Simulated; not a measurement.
# The cost of calculations on CH4AlBSi

CH4AlBSi (SMILES BC#[Si][AlH2]) has 8 atoms, and is taken here as neutral and with spin multiplicity 1. A run at the r²SCAN-D4/def2-SVP level (84 basis functions) needed 1.5 s, on 2 threads of an Arm Neoverse V1.

Neighbour distances include: Al–Si 2.38 Å, Si–C 1.72 Å, B–C 1.47 Å, Al–H 1.57 Å. Single points, run with an electronic-structure code. Hardware for each run: 2 threads of an Arm Neoverse V1.
- r²SCAN-D4 (def2-SVP, 84 functions; no search from other starts): 1.5 s; energy −596.81726 hartree
- HF (STO-3G, 32 functions): 0.12 s; energy −588.50939 hartree

No ratio is drawn from the two times, since the runs differ in settings.

The r²SCAN-D4/def2-SVP run was launched with `dft run input.yaml --threads 2 --pin off --max-ram 4350MiB --events-out events.jsonl --progress --plain --runs-dir runs`.

Times are wall-clock times, each measured once on a host shared with other jobs, which makes it rough. The program was a development build of December 2026, and later builds may differ in speed. Unless noted, its times include a search for a lower state from other starts. The results hold for the settings shown, and need not be converged.
